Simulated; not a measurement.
# Ga2O3 at 6 levels of theory: results, times and hardware

The system is a periodic cell of composition Ga2O3. A run at the B3LYP level (40 atoms, 1×1×1 shifted k mesh) took 45 s, on 8 threads of an Arm Neoverse V1. Every run below took under five minutes.

Cell: 40 atoms, space group R-3c, edges of 5.399, 10.798 and 10.798 Å, angles of 55.9°, 10.06 Å³ per atom. Single points with forces, run with an electronic-structure code. Settings: no spin polarisation.

| Method | Basis | k mesh | Gap (eV) | Pressure (GPa) | Largest force (eV/Å) | Wall time | Hardware | Notes |
| --- | --- | --- | --- | --- | --- | --- | --- | --- |
| LDA | PAW (an earlier set), 420 eV | 1×1×1 shifted | 3.51 | −13.8 | 0.051 | 3.3 s | 8 threads, Arm Neoverse V1 | also stress |
| PBE | PAW (an earlier set), 420 eV | 1×1×1 shifted | 3.59 | – | 0.013 | 3.3 s | 8 threads, Arm Neoverse V1 |  |
| r²SCAN | PAW (an earlier set), 500 eV | 1×1×1 shifted | 4.24 | −9.2 | 0.051 | 6.5 s | 8 threads, Arm Neoverse V1 | also stress |
| B3LYP | PAW (an earlier set), 420 eV | 1×1×1 shifted | 5.68 | – | 0.094 | 45 s | 8 threads, Arm Neoverse V1 |  |
| B3LYP | PAW (an earlier set), 420 eV | 1×1×1 shifted | 5.68 | – | 0.094 | 8.2 s | 1 × NVIDIA H100 + 2 threads, AMD EPYC 7R13 (Zen 3) |  |
| HSE06 | PAW (an earlier set), 420 eV | 1×1×1 shifted | 5.38 | −9.4 | 0.054 | 67 s | 8 threads, Arm Neoverse V1 | also stress |
| PBE0 | PAW (an earlier set), 420 eV | 1×1×1 | 5.09 | −9.6 | 0.822 | 28 s | 8 threads, Arm Neoverse V1 | also stress |

On like hardware and at like settings, HSE06 took about 20 times as long as LDA. No ratio to LDA is drawn for the other higher levels, since the runs differ in hardware or settings. The gap is 2.09 eV wider with B3LYP (CPU) than with PBE. At one k point in this cell, the results of B3LYP (CPU), B3LYP (GPU) and HSE06 may be off.

The B3LYP (CPU) run was launched with `dft run input.yaml --threads 8 --pin off --max-ram 19783MiB --backend cpu --events-out ev --progress --plain --runs-dir out`.

Times are wall-clock times, each measured once on a shared host, where other jobs can slow it. Other jobs may have used the GPU too. The times of the program are those of a development build of December 2026. Gaps are read on the k mesh, which can miss the band edges. The 1×1×1 mesh is coarse, and a denser one would cost more. Results belong to these settings; their convergence is not shown here.
